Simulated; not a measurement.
# The cost of calculations on Ba8Zr7CuO24

The system is a supercell of composition Ba8Zr7CuO24 with a charge of −2 per cell. A run at the HSE06 level (40 atoms, 1×1×1 shifted k mesh) needed 21 s, on one NVIDIA GB200 GPU and 8 threads of an Arm Neoverse V2. Every run below took under a minute.

Cell: 40 atoms, edges of 8.362 Å, angles of 90°, 14.62 Å³ per atom. Single point with forces, populations and analysis of states, computed with an electronic-structure code. Settings: plane waves to 420 eV with PAW; a 1×1×1 shifted k mesh; spin-polarised; symmetry off. HSE06 took 21 s on one NVIDIA GB200 GPU and 8 threads of an Arm Neoverse V2. Result: gap 3.17 eV, largest force 0.098 eV/Å, net moment 1.00 μB.

Starting cell: 40 atoms, edges of 8.362 Å, angles of 90°, 14.62 Å³ per atom. Its atoms' positions may differ from those above. Relaxation of the atoms, run with an electronic-structure code. Further output: populations. Settings: plane waves to 420 eV with PAW; a 1×1×1 shifted k mesh; spin-polarised; symmetry off. PBEsol took 6.2 s on one NVIDIA GB200 GPU and 8 threads of an Arm Neoverse V2. Result: no gap, net moment 1.00 μB.

The HSE06 run was launched with `dft run in.yaml --threads 8 --pin off --max-ram 118750MiB --runs-dir r --events-out ev --progress --plain --backend cuda --devices 0, --max-vram 170GiB`.

Each time is the wall time of a single run on a host shared with other jobs, which makes it rough. Other jobs may have used the GPU too. The program was a development build of December 2026, and later builds may differ in speed. With spin, its times can include a search for a lower state. Gaps lie between the cell's highest filled and lowest empty level on the k mesh. The 1×1×1 mesh is coarse, and a denser one would cost more. The results hold for the settings shown, and need not be converged.
